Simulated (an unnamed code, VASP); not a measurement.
The cost of calculations on TiPdO3

The system is a crystal of composition TiPdO3. A relaxation of cell and atoms at the r²SCAN+rVV10 level (5 atoms, 6×6×6 k mesh) took 8.9 s in the unnamed code, on 2 threads of an Intel Xeon 6975P-C (Granite Rapids).

Starting cell: 5 atoms, space group Pm-3m, edges of 3.853 Å, angles of 90°, 11.44 Å³ per atom. Relaxation of cell and atoms, computed with the unnamed code. Further output: fields on a grid. Settings: plane waves to 500 eV with PAW; a 6×6×6 k mesh; no spin polarisation. r²SCAN+rVV10 took 8.9 s on 2 threads of an Intel Xeon 6975P-C (Granite Rapids). Result: relaxed volume 11.49 Å³/atom, no gap.

The cell is the same as at the start above. Single point, run with VASP 6.6.1. Settings: plane waves to 600 eV with PAW (O, Pd, Ti_sv); a 6×6×6 k mesh; no spin polarisation; PBEsol. Result: no gap, pressure −0.1 GPa.

The r²SCAN+rVV10 run was launched with:
    dft run input.yaml --threads 2 --pin off --max-ram 2211MiB --backend cpu --events-out ev --progress --plain --runs-dir out

Each time is the wall time of a single run on a shared host, where other jobs can slow it. The times of the unnamed code are those of a development build of December 2026. The results hold for the settings shown, and need not be converged.
